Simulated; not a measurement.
# Timings for C3H9AlF3OP: PBE, PBE0 and more

C3H9AlF3OP has 18 atoms, and is taken here as neutral and with spin multiplicity 3, which need not be its ground state. A run at the PBE0-D4/def2-TZVP level (345 basis functions) needed 68 s, on 4 threads of an Intel Xeon at 2.5 GHz. Every run below took under five minutes.

Neighbour distances include: P–O 1.56 Å, Al–F 1.68 to 1.72 Å, Al–O 1.86 Å, C–P 1.81 Å. Single points, computed with an electronic-structure code. Settings: def2-TZVP (345 functions); unrestricted; no search from other starts. Hardware for each run: 4 threads of an Intel Xeon at 2.5 GHz.

| Method | Energy (hartree) | Wall time | Notes |
| --- | --- | --- | --- |
| PBE-D4 | −1077.79110 | 46 s | started from an earlier run |
| r²SCAN-D4 | −1078.32313 | 1.7 min | started from an earlier run |
| PBE0-D4 | −1077.84151 | 68 s |  |

No ratio to PBE-D4 is drawn for r²SCAN-D4 or PBE0-D4, because of different settings or a start from an earlier run.

The PBE0-D4 run was launched with `dft run in.yaml --threads 4 --pin off --events-out ev --progress --plain --max-ram 4787MiB`.

Times are wall-clock times, each measured once on a shared host, where other jobs can slow it. The times of the program are those of a development build of December 2026. Results belong to these settings; their convergence is not shown here.
